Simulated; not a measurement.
# How long does r²SCAN take for Zn8SF15?

The system is a supercell of composition Zn8SF15. A run at the r²SCAN level (24 atoms, 3×3×3 k mesh) needed 4.4 min, on 4 threads of an Arm Neoverse N1. Every run below took under ten minutes.

Starting cell: 24 atoms, edges of 7.645, 6.954 and 7.342 Å, angles of 64.6°, 55.3° and 60.2°, 11.35 Å³ per atom. Relaxation of the atoms, computed with an electronic-structure code. Further output: populations, fields on a grid and field gradients. Settings: plane waves to 420 eV with PAW; a 3×3×3 k mesh; spin-polarised. PBE took 6.8 min on 4 threads of an Arm Neoverse N1. Result: gap 0.69 eV, net moment 1.00 μB.

Cell: 24 atoms, edges of 7.645, 6.954 and 7.342 Å, angles of 64.6°, 55.3° and 60.2°, 11.35 Å³ per atom. Its atoms' positions may differ from those above. Single point with forces, stress, populations and field gradients, run with an electronic-structure code. Settings: plane waves to 500 eV with PAW; a 3×3×3 k mesh; spin-polarised. r²SCAN took 4.4 min on 4 threads of an Arm Neoverse N1. Result: gap 1.23 eV, pressure 4.9 GPa, largest force 0.223 eV/Å, net moment 1.00 μB.

The r²SCAN run was launched with `dft run input.yaml --threads 4 --pin off --max-ram 8192MiB --backend cpu --events-out ev --progress --plain --runs-dir out`.

Times are wall-clock times, each measured once on a shared host, where other jobs can slow it. The times of the program are those of a development build of December 2026. With spin, its times can include a search for a lower state. Gaps lie between the cell's highest filled and lowest empty level on the k mesh. Results belong to these settings; their convergence is not shown here.
